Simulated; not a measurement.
# Timings for GeSiPH: PBE, CCSDT(Q) and more

GeSiPH has 4 atoms, and is taken here as neutral and with spin multiplicity 3, which need not be its ground state. A run at the CCSDT(Q)/cc-pVDZ level (68 basis functions) took 7.8 min, on 1 thread of an Intel Xeon at 2.5 GHz. Every run below took under ten minutes.

Neighbour distances: Ge–P 2.18 Å, Si–P 2.09 Å, Ge–H 1.56 Å. Single points, run with an electronic-structure code. Hardware for each run: 1 thread of an Intel Xeon at 2.5 GHz.

| Method | Basis | Energy (hartree) | Correlation energy (hartree) | Dipole (D) | Wall time | Notes |
| --- | --- | --- | --- | --- | --- | --- |
| PBE | cc-pVDZ (68 functions) | −2707.70821 | – | – | 31 s | unrestricted |
| r²SCAN | cc-pVDZ (68 functions) | −2708.25944 | – | 0.90 | 51 s | unrestricted; also forces |
| HF | cc-pVDZ (68 functions) | −2705.50690 | – | – | 61 s | unrestricted |
| B3LYP | cc-pVDZ (68 functions) | −2708.40007 | – | – | 27 s | unrestricted |
| HSE06 | cc-pVDZ (68 functions) | −2707.79745 | – | – | 31 s | unrestricted |
| r²SCAN0 | cc-pVDZ (68 functions) | −2708.22905 | – | – | 33 s | unrestricted |
| B2PLYP | cc-pVDZ (68 functions) | −2707.64100 | – | – | 24 s | 24 frozen orbitals; unrestricted |
| MP2 | def2-SVP (73 functions) | −2705.30325 | −0.23308 | – | 70 s | 24 frozen orbitals; unrestricted |
| RPA@PBE | cc-pVDZ (68 functions) | −2705.93182 | −0.48088 | – | 66 s | 24 frozen orbitals; unrestricted |
| FIC-NEVPT4(SD)(6,4) | STO-3G (37 functions) | −2674.82664 | – | – | 8.6 s | restricted open-shell; no search from other starts |
| BCCD(T) | cc-pVDZ (68 functions) | −2705.80732 | −0.31737 | – | 2.5 min | 24 frozen orbitals; restricted open-shell |
| CCSDT(Q) | cc-pVDZ (68 functions) | −2705.81153 | −0.30463 | – | 7.8 min | 24 frozen orbitals; unrestricted |

No ratio to PBE/cc-pVDZ is drawn for the higher levels, because of different settings or searches for a lower state. ⟨S²⟩ of the unrestricted determinant reaches 2.45, against 2.00 for a pure spin state. The T1 diagnostic reaches 0.070, so coupled cluster is less dependable here than usual. A busy host probably lengthened several of these runs.

The CCSDT(Q)/cc-pVDZ run was launched with `dft run in.yaml --threads 1 --pin off --events-out ev --progress --plain --max-ram 2393MiB`.

Each time is the wall time of a single run on a shared host, where other jobs can slow it. The times of the program are those of a development build of December 2026. Unless noted, its times include a search for a lower state from other starts. The results hold for the settings shown, and need not be converged.
